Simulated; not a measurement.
# SnTe2: results and run times by method

The system is a crystal of composition SnTe2. A relaxation of cell and atoms at the r²SCAN level (12 atoms, 4×4×4 k mesh) needed 13 min, on 2 threads of an Intel Xeon 6975P-C (Granite Rapids).

Starting cell: 12 atoms, space group Pbcn, edges of 6.251, 7.587 and 6.919 Å, angles of 90°, 27.35 Å³ per atom. Relaxation of cell and atoms, run with an electronic-structure code. Settings: plane waves to 500 eV with PAW; a 4×4×4 k mesh; no spin polarisation. r²SCAN took 13 min on 2 threads of an Intel Xeon 6975P-C (Granite Rapids). Result: relaxed volume 37.88 Å³/atom, no gap.

Starting cell: 12 atoms, space group Pbcn, edges of 6.213, 7.523 and 6.875 Å, angles of 90°, 26.78 Å³ per atom. Relaxation of cell and atoms, computed with an electronic-structure code. Settings: plane waves to 420 eV with PAW; a 4×4×4 k mesh; no spin polarisation. LDA took 3.2 min on 2 threads of an AMD EPYC 9R45 (Zen 5). Result: relaxed volume 29.82 Å³/atom, no gap.

The r²SCAN run was launched with `dft run input.yaml --threads 2 --pin off --max-ram 5120MiB --backend cpu --events-out ev --progress --plain --runs-dir out`.

Times are wall-clock times, each measured once on a shared host, where other jobs can slow it. The times of the program are those of a development build of December 2026. The results hold for the settings shown, and need not be converged.
